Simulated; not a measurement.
Timings for CAlP: PBE, CCSD(T) and more

CAlP has 3 atoms, and is taken here with a charge of +1 and with spin multiplicity 2. A run at the CCSD(T)/def2-QZVPP level (197 basis functions) finished in 78 s, on 4 threads of an Intel Xeon 6975P-C (Granite Rapids).

Neighbour distances: C–P 1.57 Å, Al–C 1.85 Å. Single points, computed with an electronic-structure code. Settings: unrestricted.

Method    Basis                       Energy (hartree)  Correlation energy (hartree)  Wall time  Hardware                                            Notes
BLYP      cc-pVDZ (50 functions)      −621.52488        –                             5.0 s      1 thread, Arm Neoverse V2
PBE       cc-pVDZ (50 functions)      −621.17918        –                             4.8 s      1 thread, Arm Neoverse V2
r²SCAN    cc-pVDZ (50 functions)      −621.44112        –                             9.5 s      1 thread, Arm Neoverse V2
HF        cc-pVDZ (50 functions)      −620.20463        –                             1.8 s      1 thread, Arm Neoverse V2
B3LYP     cc-pVDZ (50 functions)      −621.55530        –                             5.5 s      1 thread, Arm Neoverse V2
PBE0      cc-pVDZ (50 functions)      −621.22460        –                             2.3 s      1 thread, Arm Neoverse V2
ωB97M-V   cc-pVDZ (50 functions)      −621.47911        –                             9.0 s      1 thread, Arm Neoverse V2
B2PLYP    cc-pVDZ (50 functions)      −621.24147        –                             5.5 s      1 thread, Arm Neoverse V2                           11 frozen orbitals
MP2       cc-pVDZ (50 functions)      −620.43035        −0.22573                      2.4 s      1 thread, Arm Neoverse V2                           11 frozen orbitals
RPA@PBE   cc-pVDZ (50 functions)      −620.60721        −0.43716                      8.0 s      1 thread, Arm Neoverse V2                           11 frozen orbitals
CCSD(T)   cc-pVDZ (50 functions)      −620.48833        −0.28989                      12 s       1 thread, Arm Neoverse V2                           11 frozen orbitals
CCSD(T)   def2-TZVPP (115 functions)  −620.56787        −0.34393                      14 s       1 × NVIDIA H100 + 2 threads, AMD EPYC 7R13 (Zen 3)  11 frozen orbitals
CCSD(T)   def2-QZVPP (197 functions)  −620.60340        −0.36226                      78 s       4 threads, Intel Xeon 6975P-C (Granite Rapids)      11 frozen orbitals
CCSDT(Q)  cc-pVDZ (50 functions)      −620.49283        −0.29438                      43 s       1 thread, Arm Neoverse V2                           11 frozen orbitals

No ratio to PBE/cc-pVDZ is drawn for the higher levels, because of different hardware or settings or searches for a lower state. Some correlated runs don't start from the lowest Hartree–Fock determinant. ⟨S²⟩ of the unrestricted determinant reaches 1.32, against 0.75 for a pure spin state. CCSDT(Q)/cc-pVDZ lies 4.50 millihartree below CCSD(T)/cc-pVDZ. The T1 diagnostic reaches 0.088, so coupled cluster is less dependable here than usual.

The CCSD(T)/def2-QZVPP run was launched with:
    dft run in.yaml --threads 4 --pin off --events-out ev --progress --plain --max-ram 9574MiB

Times are wall-clock times, each measured once on a host shared with other jobs, which makes it rough. Other jobs may have used the GPU too. The program was a development build of December 2026, and later builds may differ in speed. Unless noted, its times include a search for a lower state from other starts. Results belong to these settings; their convergence is not shown here.
